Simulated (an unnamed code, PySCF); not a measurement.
# How long does PBE0 take for C3H7FN2Si2?

C3H7FN2Si2 (SMILES Fc1cc([SiH3])n([SiH3])n1) has 15 atoms, and is taken here as neutral and with spin multiplicity 1. An NMR calculation at the PBE0/pcSseg-1 level (185 basis functions) needed 27 s in PySCF, on 1 thread of an Arm Neoverse V2.

Neighbour distances include: Si–N 1.76 Å, Si–C 1.87 Å, C–F 1.33 Å, N–N 1.34 Å. Single points, run with the unnamed code. Each one ran with 4 threads of an Arm Neoverse V1.
- r²SCAN-D4 (def2-SVP, 155 functions; no search from other starts): energy −906.19156 hartree
- HF (STO-3G, 55 functions): energy −893.02994 hartree

Neighbour distances include: Si–N 1.76 Å, Si–C 1.87 Å, C–F 1.33 Å, N–N 1.34 Å. NMR calculation with field gradients, computed with PySCF 2.14.0 (with in-house routines). Settings: pcSseg-1 (185 functions); density fitting. PBE0 took 27 s on 1 thread of an Arm Neoverse V2. Result: mean C shielding 43.2 ppm, mean H shielding 26.60 ppm, HOMO–LUMO gap 6.89 eV.

The r²SCAN-D4/def2-SVP run was launched with `dft run input.yaml --threads 4 --pin off --max-ram 7830MiB --events-out events.jsonl --progress --plain --runs-dir runs`.

Each time is the wall time of a single run on a host shared with other jobs, which makes it rough. The unnamed code was a development build of December 2026. Results belong to these settings; their convergence is not shown here.
